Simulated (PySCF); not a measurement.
The cost of calculations on C3H11O4Y

C3H11O4Y has 19 atoms, and is taken here as neutral and with spin multiplicity 1. A run at the ωB97X level (184 basis functions) finished in 18 s in PySCF, on 4 threads of an Arm Neoverse V1, building on an earlier run. Every run below took under a minute.

Neighbour distances: Y–O 2.05 to 2.40 Å, C–O 1.38 Å, O–H 0.97 Å, C–H 1.11 Å. Single points with forces, run with PySCF 2.14.0. Settings: Y def2-SVP with ECP28, O def2-SVP, C def2-SVP, H def2-SVP (184 functions); density fitting; started from an earlier run. Each run used 4 threads of an Arm Neoverse V1.

Method  Energy (hartree)  HOMO–LUMO gap (eV)  Dipole (D)  Wall time
BLYP    −459.85778        3.60                3.21        14 s
ωB97X   −459.92157        10.24               3.28        18 s

No cost ratio is given, because of a start from an earlier run.

The ωB97X run was launched with:
    OMP_NUM_THREADS=4 python run.py

Each time is the wall time of a single run on a host shared with other jobs, which makes it rough. Results belong to these settings; their convergence is not shown here.
